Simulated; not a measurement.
What PBE and CCSD(T) cost for PtSi2

PtSi2 has 3 atoms, and is taken here with a charge of +1 and with spin multiplicity 4, which need not be its ground state. A run at the CCSD(T)/def2-TZVPP level (140 basis functions) finished in 13 s, on 4 threads of an Arm Neoverse V2, building on an earlier run. Every run below took under a minute.

Neighbour distances: Pt–Si 2.30 Å, Si–Si 2.42 Å. Single points, run with an electronic-structure code. Settings: unrestricted; no search from other starts; core potential; started from an earlier run. Each one ran with 4 threads of an Arm Neoverse V2.

Method      Basis                       Energy (hartree)  Correlation energy (hartree)  Wall time  Notes
PBE-D4      def2-TZVP (114 functions)   −697.78279        –                             1.2 s
r²SCAN-D4   def2-TZVP (114 functions)   −698.01349        –                             3.7 s
B3LYP-D4    def2-TZVP (114 functions)   −698.09178        –                             1.9 s
r²SCANh-D4  def2-TZVP (114 functions)   −697.97996        –                             4.4 s
ωB97X-V     def2-TZVP (114 functions)   −697.84695        –                             14 s
B2PLYP      def2-TZVP (114 functions)   −697.58312        –                             4.0 s      10 frozen orbitals
MP2         def2-TZVP (114 functions)   −696.58622        −0.59739                      1.1 s      10 frozen orbitals
RPA@PBE     def2-TZVP (114 functions)   −696.81890        −0.89064                      2.0 s      10 frozen orbitals
CCSD(T)     def2-TZVPP (140 functions)  −696.77492        −0.78431                      13 s       10 frozen orbitals

No ratio to PBE-D4/def2-TZVP is drawn for the higher levels, because of different settings or a start from an earlier run. The T1 diagnostic reaches 0.058, so coupled cluster is less dependable here than usual.

The CCSD(T)/def2-TZVPP run was launched with:
    dft run in.yaml --threads 4 --pin off --events-out ev --progress --plain --max-ram 3916MiB

Times are wall-clock times, each measured once on a shared host, where other jobs can slow it. The times of the program are those of a development build of December 2026. Results belong to these settings; their convergence is not shown here.
